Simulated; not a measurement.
# How long does PBE0 take for Li18?

Li18 has 18 atoms, and is taken here with a charge of +1 and with spin multiplicity 2. A run at the PBE0/def2-TZVP level (252 basis functions) took 30 s, on 4 threads of an Intel Xeon 6975P-C (Granite Rapids).

Neighbour distances: Li–Li 2.67 to 3.20 Å. Single points, computed with an electronic-structure code. Settings: def2-TZVP (252 functions); unrestricted; no search from other starts. Each run used 4 threads of an Intel Xeon 6975P-C (Granite Rapids).
- PBE (started from an earlier run): 15 s; energy −134.90373 hartree
- PBE0: 30 s; energy −134.97154 hartree
- r²SCAN0 (started from an earlier run): 37 s; energy −135.18902 hartree

No ratio to PBE is drawn for PBE0 or r²SCAN0, because of different settings or a start from an earlier run. ⟨S²⟩ of the unrestricted determinant reaches 1.16, against 0.75 for a pure spin state.

The PBE0 run was launched with `dft run in.yaml --threads 4 --pin off --events-out ev --progress --plain --max-ram 8704MiB`.

Each time is the wall time of a single run on a host shared with other jobs, which makes it rough. The times of the program are those of a development build of December 2026. Results belong to these settings; their convergence is not shown here.
